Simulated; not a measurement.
# Timings for Cd14In2Sb2Te14: r²SCAN and HSE06

The system is an interface cell of composition Cd14In2Sb2Te14. A run at the HSE06 level (32 atoms, 4×3×1 k mesh) needed 54 s, on one NVIDIA H100 GPU and 10 threads of an AMD EPYC 7R13 (Zen 3).

Cell: 32 atoms, edges of 4.589, 6.489 and 36.758 Å, angles of 90°. Single points with forces, populations, fields on a grid and analysis of states, computed with an electronic-structure code. Settings: a 4×3×1 k mesh; no spin polarisation. Each one ran with one NVIDIA H100 GPU and 10 threads of an AMD EPYC 7R13 (Zen 3).

| Method | Basis | Gap (eV) | Largest force (eV/Å) | Wall time |
| --- | --- | --- | --- | --- |
| r²SCAN | PAW, 500 eV | 0.78 | 0.063 | 6.1 s |
| HSE06 | PAW, 420 eV | 1.08 | 0.109 | 54 s |

No ratio is drawn from the two times, since the runs differ in settings.

The HSE06 run was launched with `dft run in.yaml --threads 10 --pin off --max-ram 102600MiB --runs-dir r --events-out ev --progress --plain --backend cuda --devices 0, --max-vram 75GiB`.

Times are wall-clock times, each measured once on a shared host, where other jobs can slow it. Other jobs may have used the GPU too. The times of the program are those of a development build of December 2026. Gaps lie between the cell's highest filled and lowest empty level on the k mesh. The results hold for the settings shown, and need not be converged.
